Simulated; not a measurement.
# C7H4: results and run times by method

C7H4 (SMILES C#CC=C=CC#C) has 11 atoms, and is taken here as neutral and with spin multiplicity 1. A run at the CCSD(T)/def2-SVP level (118 basis functions) needed 20 s, on 2 threads of an Intel Xeon at 2.7 GHz. Every run below took under a minute.

Neighbour distances: C–C 1.21 to 1.43 Å, C–H 1.07 to 1.10 Å. Single points, run with an electronic-structure code. Hardware for each run: 2 threads of an Intel Xeon at 2.7 GHz.

| Method | Basis | Energy (hartree) | Correlation energy (hartree) | Wall time | Notes |
| --- | --- | --- | --- | --- | --- |
| MP2 | def2-TZVPP (273 functions) | −268.35697 | −1.05506 | 14 s | 7 frozen orbitals |
| CCSD(T) | def2-SVP (118 functions) | −267.96394 | −0.96036 | 20 s | 7 frozen orbitals |

No ratio is drawn from the two times, since the runs differ in settings.

Another geometry was used too. Neighbour distances: C–C 1.20 to 1.41 Å, C–H 1.05 to 1.09 Å. Single point, computed with an electronic-structure code. Settings: def2-SVP (118 functions); no search from other starts. r²SCAN-D4 took 2.5 s on 2 threads of an Intel Xeon at 2.7 GHz. Result: energy −268.57238 hartree.

The CCSD(T)/def2-SVP run was launched with `dft run input.yaml --threads 2 --pin off --max-ram 4350MiB --events-out events.jsonl --progress --plain --runs-dir runs`.

Times are wall-clock times, each measured once on a shared host, where other jobs can slow it. The times of the program are those of a development build of December 2026. Unless noted, its times include a search for a lower state from other starts. Results belong to these settings; their convergence is not shown here.
